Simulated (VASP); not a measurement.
The cost of calculations on W3Ru12S6

The system is an interface cell of composition W3Ru12S6. A run at the r²SCAN level (21 atoms, 9×9×1 k mesh) took 3.4 h in VASP, with 1 MPI rank on an AMD EPYC (Zen 5).

Cell: 21 atoms, edges of 5.423, 5.423 and 24.277 Å, angles of 90°, 90° and 120°. Single point with forces and stress, computed with VASP 6.6.1. Settings: plane waves to 400 eV with PAW (Ru_pv, S, W_sv); a 6×6×1 k mesh; no spin polarisation. PBEsol-D4 took 50 min with 1 MPI rank on an AMD EPYC (Zen 5). Result: no gap, largest force 0.046 eV/Å.

Another structure of this composition: 21 atoms, edges of 5.510, 5.510 and 24.310 Å, angles of 90°, 90° and 120°. Single point with forces and stress, run with VASP 6.6.1. Settings: plane waves to 440 eV with PAW (Ru_pv, S, W_sv); a 9×9×1 k mesh; no spin polarisation. r²SCAN took 3.4 h with 1 MPI rank on an AMD EPYC (Zen 5). Result: no gap, largest force 0.190 eV/Å.

The time of r²SCAN includes a first step with PBE, which took 96 min.

Each step of the r²SCAN run was launched with:
    mpirun -np 1 vasp_std > vasp.out

Times are wall-clock times, each measured once on a shared host, where other jobs can slow it. Results belong to these settings; their convergence is not shown here.
